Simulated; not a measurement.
# The cost of calculations on CGe

CGe has 2 atoms, and is taken here with a charge of +1 and with spin multiplicity 6, which need not be its ground state. A run at the full CI/cc-pVDZ level (41 basis functions) finished in 92 s, on 1 thread of an Arm Neoverse V1. Every run below took under five minutes.

Neighbour distances: Ge–C 1.91 Å. Single points, computed with an electronic-structure code.

| Method | Basis | Energy (hartree) | Correlation energy (hartree) | Wall time | Hardware | Notes |
| --- | --- | --- | --- | --- | --- | --- |
| PBE | cc-pVDZ (41 functions) | −2114.00412 | – | 1.3 s | 1 thread, Arm Neoverse V1 | unrestricted |
| r²SCAN | cc-pVDZ (41 functions) | −2114.35253 | – | 3.5 s | 1 thread, Arm Neoverse V1 | unrestricted; also forces |
| HF | cc-pVDZ (41 functions) | −2112.64869 | – | 1.1 s | 1 thread, Arm Neoverse V1 | unrestricted |
| B3LYP | cc-pVDZ (41 functions) | −2114.40658 | – | 1.7 s | 1 thread, Arm Neoverse V1 | unrestricted |
| r²SCANh | cc-pVDZ (41 functions) | −2114.34511 | – | 4.5 s | 1 thread, Arm Neoverse V1 | unrestricted |
| ωB97X-V | cc-pVDZ (41 functions) | −2114.15294 | – | 4.6 s | 1 thread, Arm Neoverse V1 | unrestricted |
| B2PLYP | cc-pVDZ (41 functions) | −2113.92151 | – | 1.8 s | 1 thread, Arm Neoverse V1 | 15 frozen orbitals; unrestricted |
| MP2 | def2-mTZVP (55 functions) | −2112.76457 | −0.07906 | 1.4 s | 1 thread, Arm Neoverse V1 | 15 frozen orbitals; unrestricted; density fitting; also forces |
| RPA@PBE | cc-pVDZ (41 functions) | −2112.81228 | −0.18832 | 2.2 s | 1 thread, Arm Neoverse V1 | 15 frozen orbitals; unrestricted |
| FIC-NEVPT4(SD)(7,7) | cc-pVDZ (41 functions) | −2112.74394 | – | 1.4 s | 1 thread, Arm Neoverse V2 | frozen core; restricted open-shell; no search from other starts |
| BCCD | cc-pVDZ (41 functions) | −2112.74582 | −0.09713 | 1.5 s | 1 thread, Arm Neoverse V1 | 15 frozen orbitals; unrestricted |
| CCSD(T) | cc-pVDZ (41 functions) | −2112.74920 | −0.10050 | 2.3 s | 1 thread, Arm Neoverse V1 | 15 frozen orbitals; unrestricted; also forces |
| CCSD(T) | cc-pVTZ (73 functions) | −2112.85061 | −0.12136 | 6.5 s | 1 thread, Arm Neoverse V2 | 15 frozen orbitals; unrestricted; also forces |
| CCSDT(Q) | cc-pVDZ (41 functions) | −2112.75044 | −0.10174 | 4.3 s | 1 thread, Arm Neoverse V1 | 15 frozen orbitals; unrestricted |
| CCSDTQ | STO-3G (23 functions) | −2088.71327 | −0.03891 | 81 s | 1 thread, Arm Neoverse V1 | 10 frozen orbitals; unrestricted |
| full CI | cc-pVDZ (41 functions) | −2112.74965 | – | 92 s | 1 thread, Arm Neoverse V1 | 15 frozen orbitals; restricted open-shell |

No ratio to PBE/cc-pVDZ is drawn for the higher levels, because of different hardware or settings or searches for a lower state. CCSDT(Q)/cc-pVDZ lies 1.24 millihartree below CCSD(T)/cc-pVDZ.

The full CI/cc-pVDZ run was launched with `dft run in.yaml --threads 1 --pin off --events-out ev --progress --plain --max-ram 2393MiB`.

Times are wall-clock times, each measured once on a host shared with other jobs, which makes it rough. The times of the program are those of a development build of December 2026. Unless noted, its times include a search for a lower state from other starts. Results belong to these settings; their convergence is not shown here.
